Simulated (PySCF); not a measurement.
# How long does B3LYP take for C6H4NO3?

C6H4NO3 (SMILES O=[N+]([O-])c1ccc([O-])cc1) has 14 atoms, and is taken here with a charge of −1 and with spin multiplicity 1. An NMR calculation at the B3LYP/pcSseg-1 level (190 basis functions) needed 24 s in PySCF, on 1 thread of an Arm Neoverse V1. Every run below took under a minute.

Neighbour distances include: N–O 1.23 Å, C–O 1.24 Å, C–N 1.41 Å, C–C 1.37 to 1.46 Å. NMR calculations, run with PySCF 2.14.0 (with in-house routines). Settings: pcSseg-1 (190 functions); density fitting. Each one ran with 1 thread of an Arm Neoverse V1.
- B3LYP: 24 s; mean C shielding 41.4 ppm, mean H shielding 24.85 ppm, HOMO–LUMO gap 3.55 eV
- PBE0 (continuum solvent, methanol): 25 s; mean C shielding 46.3 ppm, mean H shielding 24.20 ppm, HOMO–LUMO gap 3.91 eV

No ratio is drawn from the two times, since the runs differ in settings.

Each time is the wall time of a single run on a shared host, where other jobs can slow it. Results belong to these settings; their convergence is not shown here.
